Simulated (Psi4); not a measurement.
# AlH3Se at 2 levels of theory: results, times and hardware

AlH3Se has 5 atoms, and is taken here with a charge of +1 and with spin multiplicity 2. A run at the MP3/aug-cc-pVDZ level (90 basis functions) finished in 41 s in Psi4, on 1 thread of an Intel Xeon Platinum 8259CL (Cascade Lake). Every run below took under a minute.

Neighbour distances: Al–Se 2.31 Å, Se–H 1.47 Å, Al–H 1.58 Å. Single points, run with Psi4 1.11. Settings: unrestricted.

| Method | Basis | Energy (hartree) | Correlation energy (hartree) | Wall time | Hardware | Notes |
| --- | --- | --- | --- | --- | --- | --- |
| MP2 | pcseg-1 (60 functions) | −2643.04148 | −0.15640 | 2.5 s | 1 thread, Intel Xeon Platinum 8559C (Emerald Rapids) | 14 frozen orbitals; fitted SCF |
| MP3 | aug-cc-pVDZ (90 functions) | −2643.40311 | −0.21026 | 41 s | 1 thread, Intel Xeon Platinum 8259CL (Cascade Lake) | 14 frozen orbitals |

No cost ratio is given, since the runs differ in hardware and settings.

The MP3/aug-cc-pVDZ run was launched with `psi4 -i calc.in -o calc.out -n 1`.

Times are wall-clock times, each measured once on a shared host, where other jobs can slow it. The results hold for the settings shown, and need not be converged.
